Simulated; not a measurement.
The cost of calculations on C2H10Si2

C2H10Si2 has 14 atoms, and is taken here with a charge of −1 and with spin multiplicity 2. A run at the BHLYP-D3(BJ)-ATM/def2-SVPD level (168 basis functions) took 16 s, on 4 threads of an Arm Neoverse V1.

Neighbour distances include: Si–Si 2.34 Å, Si–C 1.88 Å, C–C 1.53 Å, Si–H 1.49 Å. Single points, run with an electronic-structure code. Settings: unrestricted. Each run used 4 threads of an Arm Neoverse V1.

Method            Basis                        Energy (hartree)  Wall time  Notes
RPBE-D3(BJ)-ATM   aug-cc-pVTZ (422 functions)  −661.26220        93 s       also forces
BHLYP-D3(BJ)-ATM  def2-SVPD (168 functions)    −660.87021        16 s

No ratio is drawn from the two times, since the runs differ in settings.

The BHLYP-D3(BJ)-ATM/def2-SVPD run was launched with:
    dft run in.yaml --threads 4 --pin off --events-out ev --progress --plain --max-ram 10444MiB

Times are wall-clock times, each measured once on a shared host, where other jobs can slow it. The program was a development build of December 2026, and later builds may differ in speed. Unless noted, its times include a search for a lower state from other starts. The results hold for the settings shown, and need not be converged.
